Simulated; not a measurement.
# Timings for C2H6BFS: LDA, CCSD(T) and more

C2H6BFS (SMILES CC(F)BS) has 11 atoms, and is taken here as neutral and with spin multiplicity 1. A run at the CCSD(T)/def2-TZVPP level (250 basis functions) took 2.9 min, on 4 threads of an Arm Neoverse V1. Every run below took under five minutes.

Neighbour distances include: B–S 1.77 Å, C–F 1.40 Å, C–C 1.52 Å, B–C 1.57 Å. Single points, run with an electronic-structure code. Each one ran with 4 threads of an Arm Neoverse V1.

| Method | Basis | Energy (hartree) | Correlation energy (hartree) | HOMO–LUMO gap (eV) | Dipole (D) | Wall time | Notes |
| --- | --- | --- | --- | --- | --- | --- | --- |
| LDA | def2-TZVPP (250 functions) | −599.77719 | – | 4.91 | – | 1.4 s |  |
| BLYP-D4 | def2-TZVPP (250 functions) | −602.77053 | – | 5.10 | – | 2.2 s |  |
| B97M-V | def2-TZVPP (250 functions) | −602.70174 | – | 5.73 | – | 9.5 s |  |
| r²SCAN-D4 | def2-TZVPP (250 functions) | −602.69090 | – | 5.66 | 2.17 | 5.5 s | also forces |
| BHLYP-D4 | def2-TZVPP (250 functions) | −602.73253 | – | 9.26 | – | 3.3 s |  |
| HSE06-D4 | def2-TZVPP (250 functions) | −602.44364 | – | 6.43 | – | 3.4 s |  |
| PBE0-D4 | def2-TZVPP (250 functions) | −602.46243 | – | 7.22 | – | 3.1 s |  |
| PBE-QIDH | def2-TZVPP (250 functions) | −602.34306 | – | – | – | 6.0 s | 9 frozen orbitals |
| MP2 | def2-QZVPP (478 functions) | −601.96039 | −0.93944 | – | – | 24 s | 9 frozen orbitals |
| RPA@PBE | def2-TZVPP (250 functions) | −602.38719 | −1.44329 | – | – | 6.0 s | 9 frozen orbitals |
| CCSD(T) | def2-TZVPP (250 functions) | −601.95708 | −0.95628 | – | – | 2.9 min | 9 frozen orbitals |

At the same numerical settings on the same kind of machine, PBE-QIDH/def2-TZVPP took about 4.5 times as long as LDA/def2-TZVPP, RPA@PBE/def2-TZVPP about 4.5 times and CCSD(T)/def2-TZVPP about 130 times. No ratio to LDA/def2-TZVPP is drawn for r²SCAN-D4/def2-TZVPP or MP2/def2-QZVPP, since the runs differ in settings.

The CCSD(T)/def2-TZVPP run was launched with `dft run in.yaml --threads 4 --pin off --events-out ev --progress --plain --max-ram 10444MiB`.

Times are wall-clock times, each measured once on a shared host, where other jobs can slow it. The program was a development build of December 2026, and later builds may differ in speed. Unless noted, its times include a search for a lower state from other starts. Results belong to these settings; their convergence is not shown here.
